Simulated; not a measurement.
How long does CCSD(T) take for GaPHO?

GaPHO has 4 atoms, and is taken here as neutral and with spin multiplicity 2. A run at the CCSD(T)/cc-pVDZ level (64 basis functions) took 28 s, on 1 thread of an Arm Neoverse V2.

Neighbour distances: Ga–O 1.81 Å, P–O 1.60 Å, Ga–H 1.61 Å. Single points, run with an electronic-structure code. Each one ran with 1 thread of an Arm Neoverse V2.

Method         Basis                   Energy (hartree)  Correlation energy (hartree)  Wall time  Notes
PBE            cc-pVDZ (64 functions)  −2341.40683       –                             28 s       unrestricted
B97M-V         cc-pVDZ (64 functions)  −2341.44755       –                             2.1 min    unrestricted
r²SCAN         cc-pVDZ (64 functions)  −2341.86310       –                             54 s       unrestricted
HF             cc-pVDZ (64 functions)  −2339.38241       –                             3.9 s      unrestricted
B3LYP          cc-pVDZ (64 functions)  −2342.00332       –                             27 s       unrestricted
PBE0           cc-pVDZ (64 functions)  −2341.47324       –                             17 s       unrestricted
ωB97M-V        cc-pVDZ (64 functions)  −2341.78895       –                             90 s       unrestricted
B2PLYP         cc-pVDZ (64 functions)  −2341.32712       –                             22 s       20 frozen orbitals; unrestricted
RPA@PBE        cc-pVDZ (64 functions)  −2339.85565       −0.53022                      29 s       20 frozen orbitals; unrestricted
MRCISD+Q(9,7)  STO-3G (33 functions)   −2312.41307       –                             18 s       frozen core; restricted open-shell
CCSD(T)        cc-pVDZ (64 functions)  −2339.72204       −0.33963                      28 s       20 frozen orbitals; unrestricted

No ratio to PBE/cc-pVDZ is drawn for the higher levels, because of different settings or searches for a lower state. ⟨S²⟩ of the unrestricted determinant reaches 1.79, against 0.75 for a pure spin state.

The CCSD(T)/cc-pVDZ run was launched with:
    dft run in.yaml --threads 1 --pin off --events-out ev --progress --plain --max-ram 2393MiB

Times are wall-clock times, each measured once on a host shared with other jobs, which makes it rough. The times of the program are those of a development build of December 2026. Unless noted, its times include a search for a lower state from other starts. Results belong to these settings; their convergence is not shown here.
